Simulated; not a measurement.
C2H3FGeLi2: results and run times by method

C2H3FGeLi2 has 9 atoms, and is taken here as neutral and with spin multiplicity 1. A run at the CCSD(T)/def2-SVP level (107 basis functions) finished in 16 s, on 2 threads of an Intel Xeon at 2.7 GHz.

Neighbour distances include: Ge–F 2.16 Å, Ge–C 1.95 Å, Li–Ge 2.47 Å, C–C 1.41 Å. Single points, run with an electronic-structure code. Each run used 2 threads of an Intel Xeon at 2.7 GHz.

Method   Basis                       Energy (hartree)  Correlation energy (hartree)  HOMO–LUMO gap (eV)  Dipole (D)  Wall time  Notes
PBE0     def2-TZVPD (229 functions)  −2269.56011       –                             3.27                3.46        8.4 s      also forces
MP2      def2-TZVPP (221 functions)  −2268.23244       −0.92768                      –                   –           6.0 s      12 frozen orbitals
CCSD(T)  def2-SVP (107 functions)    −2267.57930       −0.75582                      –                   –           16 s       12 frozen orbitals

No ratio to PBE0/def2-TZVPD is drawn for MP2/def2-TZVPP or CCSD(T)/def2-SVP, since the runs differ in settings.

The CCSD(T)/def2-SVP run was launched with:
    dft run input.yaml --threads 2 --pin off --max-ram 4350MiB --events-out events.jsonl --progress --plain --runs-dir runs

Each time is the wall time of a single run on a shared host, where other jobs can slow it. The times of the program are those of a development build of December 2026. Unless noted, its times include a search for a lower state from other starts. The results hold for the settings shown, and need not be converged.
